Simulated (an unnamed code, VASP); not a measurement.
# How long does HSE06 take for LaCu2?

The system is a crystal of composition LaCu2. A run at the HSE06 level (3 atoms, 3×3×3 k mesh) took 37 min in VASP, with 1 MPI rank on an AMD EPYC (Zen 5).

Starting cell: 3 atoms, space group P6/mmm, edges of 4.345, 4.345 and 3.819 Å, angles of 90°, 90° and 120°, 20.81 Å³ per atom. Relaxations of cell and atoms, computed with the unnamed code. Settings: no spin polarisation.
- PBE (plane waves to 420 eV with PAW; 12×12×12 mesh; also fields on a grid): relaxed volume 21.02 Å³/atom, no gap
- PBEsol (plane waves to 420 eV with PAW; 12×12×12 mesh; also fields on a grid): relaxed volume 19.84 Å³/atom, no gap
- r²SCAN (plane waves to 500 eV with PAW (an earlier set); 8×8×8 mesh): relaxed volume 20.65 Å³/atom, no gap

No ratio to PBE is drawn for r²SCAN, since the runs differ in hardware and settings.

Another cell: 3 atoms, space group P6/mmm, edges of 4.355, 4.355 and 3.827 Å, angles of 90°, 90° and 120°, 20.95 Å³ per atom. Single point with forces, stress, populations and fields on a grid, computed with VASP 6.6.1. Settings: plane waves to 520 eV with PAW (Cu, La); a 3×3×3 k mesh; spin-polarised. HSE06 took 37 min with 1 MPI rank on an AMD EPYC (Zen 5). Result: no gap, pressure −0.2 GPa.

The time of HSE06 includes a first step with PBE, which took 29 s.

Each step of the HSE06 run was launched with `mpirun -np 1 vasp_std > vasp.out`.

Each time is the wall time of a single run on a shared host, where other jobs can slow it. The 3×3×3 mesh is coarse, and a denser one would cost more. The results hold for the settings shown, and need not be converged.
